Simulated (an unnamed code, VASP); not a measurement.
# How long does G₀W₀@PBE take for TeSe2?

The system is a crystal of composition TeSe2. A run at the G₀W₀@PBE level (3 atoms, 4×4×2 k mesh) finished in 16 min in the unnamed code, on 2 threads of an Intel Xeon Platinum 8488C (Sapphire Rapids).

Cell: 3 atoms, space group C2, edges of 4.354, 4.354 and 5.346 Å, angles of 91°, 91° and 58.6°, 28.82 Å³ per atom. Single points, run with the unnamed code. Settings: no spin polarisation.

| Method | Basis | k mesh | Gap (eV) | Pressure (GPa) | Largest force (eV/Å) | Wall time | Hardware | Notes |
| --- | --- | --- | --- | --- | --- | --- | --- | --- |
| PBE | PAW, 420 eV | 6×6×4 | 0.64 | 1.9 | 0.281 | 5.2 s | 4 threads, Arm Neoverse N1 | also forces and stress |
| r²SCAN | PAW, 500 eV | 8×8×6 | 0.97 | 0.9 | 0.037 | 33 s | 2 threads, Arm Neoverse V1 | also forces, stress and bands on a path |
| HSE06 | PAW, 420 eV | 4×4×2 | 1.49 | −0.1 | 0.217 | 35 s | 4 threads, Arm Neoverse N1 | also forces and stress |
| HSE06 | PAW, 420 eV | 6×6×4 | 1.23 | −0.1 | 0.254 | 4.2 min | 4 threads, AMD EPYC 7R43 (Zen 3) | also forces, stress and bands on a path |
| PBE0 | PAW, 420 eV | 6×6×4 | 1.84 | −0.1 | 0.310 | 4.7 min | 2 threads, Intel Xeon 6975P-C (Granite Rapids) | also forces, stress, bands on a path and fields on a grid |
| G₀W₀@HSE06 | PAW, 420 eV | 4×4×2 | 1.58 | – | – | 9.4 min | 2 threads, Intel Xeon Platinum 8488C (Sapphire Rapids) | 325 empty bands; screening to 140 eV; contour deformation |
| G₀W₀@LDA | PAW, 420 eV | 4×4×2 | 1.23 | – | – | 4.7 min | 2 threads, Intel Xeon Platinum 8488C (Sapphire Rapids) | 325 empty bands; screening to 140 eV; contour deformation |
| G₀W₀@PBE | PAW, 420 eV | 4×4×2 | 1.29 | – | – | 16 min | 2 threads, Intel Xeon Platinum 8488C (Sapphire Rapids) | 597 empty bands; screening to 210 eV; contour deformation |

No ratio to PBE is drawn for the higher levels, since the runs differ in hardware or settings. From PBE to HSE06 (6×6×4 mesh) the gap goes from 0.64 to 1.23 eV. The 1.58 eV of G₀W₀@HSE06 is a quasiparticle gap; its starting point has 1.49 eV.

The cell is the same as above. Single points, run with VASP 6.6.1. Settings: no spin polarisation.

| Method | Basis | k mesh | Gap (eV) | Pressure (GPa) | Largest force (eV/Å) | Notes |
| --- | --- | --- | --- | --- | --- | --- |
| r²SCAN+rVV10 | PAW (Se, Te), 520 eV | 6×6×4 | 0.83 | 0.2 | 0.033 | also forces, stress and fields on a grid |
| HSE06 | PAW (Se, Te), 400 eV | 4×4×2 | 1.50 | −0.5 | 0.258 | also forces and stress |
| G₀W₀@PBE | PAW (Se_GW, Te_GW), 500 eV | 4×4×4 | 1.28 | – | – | 267 bands; screening to 120 eV; PRECFOCK = Fast |

The 1.28 eV of G₀W₀@PBE is a quasiparticle gap; its starting point has 0.90 eV.

Starting cell: 3 atoms, space group C2, edges of 4.597, 4.597 and 5.286 Å, angles of 91.4°, 91.4° and 56.8°, 31.13 Å³ per atom. Relaxations of cell and atoms, computed with the unnamed code. Settings: an 8×8×6 k mesh; no spin polarisation.

| Method | Basis | Relaxed volume (Å³/atom) | Gap (eV) | Wall time | Hardware |
| --- | --- | --- | --- | --- | --- |
| PBE | PAW, 420 eV | 30.08 | 0.80 | 5.2 min | 1 thread, Arm Neoverse V1 |
| r²SCAN | PAW, 500 eV | 31.14 | 1.18 | 3.6 min | 1 thread, Arm Neoverse V2 |

No ratio is drawn from the two times, since the runs differ in hardware and settings.

The G₀W₀@PBE (unnamed code) run was launched with `dft run input.yaml --threads 2 --pin off --max-ram 3686MiB --backend cpu --events-out ev --progress --plain --runs-dir out`.

Each time is the wall time of a single run on a host shared with other jobs, which makes it rough. The unnamed code was a development build of December 2026, and later builds may differ in speed. Gaps are read on the k mesh, which can miss the band edges. Results belong to these settings; their convergence is not shown here.
